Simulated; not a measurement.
The cost of calculations on RbTaTe3

The system is a crystal of composition RbTaTe3. A relaxation of cell and atoms at the r²SCAN+rVV10 level (10 atoms, 4×4×4 k mesh) needed 72 s, on 4 threads of an Arm Neoverse V1. Every run below took under five minutes.

Starting cell: 10 atoms, space group I4/mcm, edges of 7.747 Å, angles of 123.7°, 123.7° and 83.7°, 30.82 Å³ per atom. Relaxation of cell and atoms, computed with an electronic-structure code. Settings: plane waves to 500 eV with PAW; a 4×4×4 k mesh; no spin polarisation. r²SCAN+rVV10 took 72 s on 4 threads of an Arm Neoverse V1. Result: relaxed volume 31.53 Å³/atom, no gap.

Starting cell: 10 atoms, space group I4/mcm, edges of 8.196 Å, angles of 120.2°, 120.2° and 89.7°, 38.85 Å³ per atom. Relaxation of cell and atoms, run with an electronic-structure code. Further output: fields on a grid. Settings: plane waves to 420 eV with PAW; a 4×4×4 k mesh; no spin polarisation. PBEsol took 90 s on 4 threads of an Arm Neoverse V1. Result: relaxed volume 30.82 Å³/atom, no gap.

The r²SCAN+rVV10 run was launched with:
    dft run input.yaml --threads 4 --pin off --max-ram 4608MiB --backend cpu --events-out ev --progress --plain --runs-dir out

Each time is the wall time of a single run on a host shared with other jobs, which makes it rough. The times of the program are those of a development build of December 2026. The results hold for the settings shown, and need not be converged.
